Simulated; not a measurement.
# How long does CCSD(T) take for Be7?

Be7 has 7 atoms, and is taken here with a charge of +1 and with spin multiplicity 2. A run at the CCSD(T)/def2-TZVPP level (133 basis functions) finished in 82 s, on 4 threads of an Arm Neoverse V1, building on an earlier run. Every run below took under five minutes.

Neighbour distances: Be–Be 1.91 to 2.35 Å. Single points, run with an electronic-structure code. Settings: unrestricted; no search from other starts; started from an earlier run. Each run used 4 threads of an Arm Neoverse V1.
- PBE (def2-TZVP, 133 functions): 2.5 s; energy −102.56637 hartree
- r²SCAN (def2-TZVP, 133 functions): 9.5 s; energy −102.71465 hartree
- PBE0 (def2-TZVP, 133 functions): 5.5 s; energy −102.59530 hartree
- CCSD(T) (def2-TZVPP, 133 functions; no frozen orbitals): 82 s; energy −102.53641 hartree, correlation energy −0.55367 hartree

No ratio to PBE/def2-TZVP is drawn for r²SCAN/def2-TZVP, PBE0/def2-TZVP or CCSD(T)/def2-TZVPP, because of different settings or a start from an earlier run. ⟨S²⟩ of the unrestricted determinant reaches 2.33, against 0.75 for a pure spin state. The T1 diagnostic reaches 0.079, so coupled cluster is less dependable here than usual.

The CCSD(T)/def2-TZVPP run was launched with `dft run in.yaml --threads 4 --pin off --events-out ev --progress --plain --max-ram 3916MiB`.

Each time is the wall time of a single run on a host shared with other jobs, which makes it rough. The program was a development build of December 2026, and later builds may differ in speed. The results hold for the settings shown, and need not be converged.
